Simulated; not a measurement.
# What PBE and CCSD(T) cost for C2H3OSi

C2H3OSi (SMILES [SiH3]C1=[C+]O1) has 7 atoms, and is taken here with a charge of +1 and with spin multiplicity 1. A run at the CCSD(T)/def2-TZVPP level (177 basis functions) finished in 44 s, on 2 threads of an Arm Neoverse V1.

Neighbour distances: Si–C 1.93 Å, C–O 1.29 to 1.38 Å, C–C 1.46 Å, Si–H 1.47 to 1.48 Å. Single points, run with an electronic-structure code. Settings: def2-TZVPP (177 functions). Each run used 2 threads of an Arm Neoverse V1.

| Method | Energy (hartree) | Correlation energy (hartree) | HOMO–LUMO gap (eV) | Wall time | Notes |
| --- | --- | --- | --- | --- | --- |
| PBE-D4 | −441.96816 | – | – | 2.4 s |  |
| r²SCAN-D4 | −442.17856 | – | – | 4.4 s |  |
| B3LYP-D4 | −442.31878 | – | – | 3.1 s |  |
| PBE0-D4 | −441.99322 | – | 4.63 | 2.8 s |  |
| ωB97M-V | −442.22537 | – | – | 9.5 s |  |
| CCSD(T) | −441.55040 | −0.66778 | – | 44 s | 8 frozen orbitals |

With matching settings and hardware, r²SCAN-D4 took about 1.9 times as long as PBE-D4, ωB97M-V about 4.0 times and CCSD(T) about 18 times.

The CCSD(T) run was launched with `dft run in.yaml --threads 2 --pin off --events-out ev --progress --plain --max-ram 4352MiB`.

Times are wall-clock times, each measured once on a host shared with other jobs, which makes it rough. The program was a development build of December 2026, and later builds may differ in speed. Unless noted, its times include a search for a lower state from other starts. The results hold for the settings shown, and need not be converged.
